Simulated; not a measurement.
# The cost of calculations on CHBrN

CHBrN (SMILES C#N.[Br]) has 4 atoms, and is taken here as neutral and with spin multiplicity 2. A run at the CCSD(T)/def2-TZVPP level needed 66 s, on 2 threads of an Intel Xeon at 2.5 GHz (Skylake/Cascade Lake).

Neighbour distances at the start: C–N 1.15 Å, C–H 1.07 Å. No bond of normal length joins CHN and Br, which come within 2.86 Å. Geometry optimisations, run with an electronic-structure code. Settings: def2-TZVPP; unrestricted. Hardware for each run: 2 threads of an Intel Xeon at 2.5 GHz (Skylake/Cascade Lake).

| Method | Energy (hartree) | Correlation energy (hartree) | Dipole (D) | Wall time | Notes |
| --- | --- | --- | --- | --- | --- |
| PBE-D4 | −2667.07161 | – | 3.43 | 3.6 min |  |
| r²SCAN-D4 | −2667.49910 | – | 3.44 | 8.1 min |  |
| B3LYP-D4 | −2667.60886 | – | 3.47 | 5.8 min |  |
| B2PLYP | −2667.12369 | – | – | 5.9 min | 11 frozen orbitals |
| MP2 | −2665.90144 | −0.59345 | – | 2.9 min | 11 frozen orbitals |

No ratio to PBE-D4 is drawn for the higher levels, because of different settings or possibly different numbers of steps.

The geometry is the same as at the start above. Single points, run with an electronic-structure code. Settings: def2-TZVPP; unrestricted. Each one ran with 2 threads of an Intel Xeon at 2.5 GHz (Skylake/Cascade Lake).

| Method | Energy (hartree) | Correlation energy (hartree) | Wall time | Notes |
| --- | --- | --- | --- | --- |
| PBE-D4 | −2667.07121 | – | 32 s |  |
| CCSD(T) | −2665.94104 | −0.62992 | 66 s | 11 frozen orbitals |

No cost ratio is given, since the runs differ in settings.

The CCSD(T) run was launched with `dft run input.yaml --threads 2 --pin off --max-ram 5120MiB --backend cpu --events-out ev --progress --plain --runs-dir out`.

Times are wall-clock times, each measured once on a shared host, where other jobs can slow it. The times of the program are those of a development build of December 2026. Unless noted, its times include a search for a lower state from other starts. Results belong to these settings; their convergence is not shown here.
